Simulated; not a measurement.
# How long does r²SCAN take for Rb2ZnF4?

The system is a crystal of composition Rb2ZnF4. A relaxation of cell and atoms at the r²SCAN+rVV10 level (7 atoms, 4×4×8 k mesh) took 50 s, on 4 threads of an Arm Neoverse V1. Every run below took under a minute.

Starting cell: 7 atoms, space group Cmmm, edges of 6.646, 6.646 and 3.391 Å, angles of 90°, 90° and 102.7°, 20.88 Å³ per atom. Relaxation of cell and atoms, computed with an electronic-structure code. Settings: plane waves to 500 eV with PAW; a 4×4×8 k mesh; no spin polarisation. r²SCAN+rVV10 took 50 s on 4 threads of an Arm Neoverse V1. Result: relaxed volume 20.76 Å³/atom, gap 4.70 eV.

Starting cell: 7 atoms, space group Cmmm, edges of 5.992, 5.992 and 3.437 Å, angles of 90°, 90° and 109.6°, 16.61 Å³ per atom. Relaxation of cell and atoms, computed with an electronic-structure code. Settings: plane waves to 420 eV with PAW; a 4×4×6 k mesh; no spin polarisation. PBEsol took 42 s on 4 threads of an Arm Neoverse V1. Result: relaxed volume 20.88 Å³/atom, gap 4.28 eV.

The r²SCAN+rVV10 run was launched with `dft run input.yaml --threads 4 --pin off --max-ram 4608MiB --backend cpu --events-out ev --progress --plain --runs-dir out`.

Times are wall-clock times, each measured once on a host shared with other jobs, which makes it rough. The program was a development build of December 2026, and later builds may differ in speed. Gaps are read on the k mesh, which can miss the band edges. Results belong to these settings; their convergence is not shown here.
